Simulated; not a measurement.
The cost of calculations on Si2HCl2

Si2HCl2 has 5 atoms, and is taken here as neutral and with spin multiplicity 2. A run at the r²SCAN-D4/def2-SVP level (77 basis functions) took 3.9 s, on 1 thread of an Intel Xeon 6975P-C (Granite Rapids). Every run below took under ten seconds.

Neighbour distances: Si–Cl 2.59 to 2.63 Å, Si–Si 2.23 Å, Cl–H 1.30 Å. No bond of normal length joins Si2Cl and HCl, which come within 2.05 Å. Single points, computed with an electronic-structure code. Settings: unrestricted. Hardware for each run: 1 thread of an Intel Xeon 6975P-C (Granite Rapids).

Method     Basis                    Energy (hartree)  Wall time  Notes
r²SCAN-D4  def2-SVP (77 functions)  −1499.33123       3.9 s      no search from other starts
HF         STO-3G (37 functions)    −1480.83405       1.4 s

No cost ratio is given, since the runs differ in settings.

The r²SCAN-D4/def2-SVP run was launched with:
    dft run input.yaml --threads 1 --pin off --max-ram 2610MiB --events-out events.jsonl --progress --plain --runs-dir runs

Times are wall-clock times, each measured once on a host shared with other jobs, which makes it rough. The times of the program are those of a development build of December 2026. Unless noted, its times include a search for a lower state from other starts. The results hold for the settings shown, and need not be converged.
